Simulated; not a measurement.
# Timings for C3H9BS: LDA, CCSD(T) and more

C3H9BS (SMILES CC(C)BS) has 14 atoms, and is taken here as neutral and with spin multiplicity 1. A run at the CCSD(T)/def2-TZVPP level (292 basis functions) needed 4.4 min, on 4 threads of an Arm Neoverse V1.

Neighbour distances include: B–S 1.78 Å, C–C 1.53 Å, B–C 1.57 Å, S–H 1.35 Å. Single points, run with an electronic-structure code. Each one ran with 4 threads of an Arm Neoverse V1.

| Method | Basis | Energy (hartree) | Correlation energy (hartree) | HOMO–LUMO gap (eV) | Dipole (D) | Wall time | Notes |
| --- | --- | --- | --- | --- | --- | --- | --- |
| LDA | def2-TZVPP (292 functions) | −540.06210 | – | 5.06 | – | 1.7 s |  |
| revPBE-D4 | def2-TZVPP (292 functions) | −542.78434 | – | 5.27 | – | 2.8 s |  |
| B97M-V | def2-TZVPP (292 functions) | −542.78724 | – | 5.85 | – | 12 s |  |
| r²SCAN-D4 | def2-TZVPP (292 functions) | −542.75117 | – | 5.78 | 1.34 | 6.5 s | also forces |
| BHLYP-D4 | def2-TZVPP (292 functions) | −542.79039 | – | 9.41 | – | 4.0 s |  |
| HSE06-D4 | def2-TZVPP (292 functions) | −542.53635 | – | 6.55 | – | 3.8 s |  |
| PBE0-D4 | def2-TZVPP (292 functions) | −542.55425 | – | 7.33 | – | 3.8 s |  |
| PBE-QIDH | def2-TZVPP (292 functions) | −542.44187 | – | – | – | 7.5 s | 9 frozen orbitals |
| MP2 | def2-QZVPP (568 functions) | −542.03684 | −0.86620 | – | – | 34 s | 9 frozen orbitals |
| RPA@PBE | def2-TZVPP (292 functions) | −542.50150 | −1.40034 | – | – | 7.0 s | 9 frozen orbitals |
| CCSD(T) | def2-TZVPP (292 functions) | −542.06326 | −0.91051 | – | – | 4.4 min | 9 frozen orbitals |

With matching settings and hardware, PBE-QIDH/def2-TZVPP took about 4.4 times as long as LDA/def2-TZVPP, RPA@PBE/def2-TZVPP about 4.1 times and CCSD(T)/def2-TZVPP about 160 times. No ratio to LDA/def2-TZVPP is drawn for r²SCAN-D4/def2-TZVPP or MP2/def2-QZVPP, since the runs differ in settings.

The CCSD(T)/def2-TZVPP run was launched with `dft run in.yaml --threads 4 --pin off --events-out ev --progress --plain --max-ram 10444MiB`.

Times are wall-clock times, each measured once on a host shared with other jobs, which makes it rough. The times of the program are those of a development build of December 2026. Unless noted, its times include a search for a lower state from other starts. The results hold for the settings shown, and need not be converged.
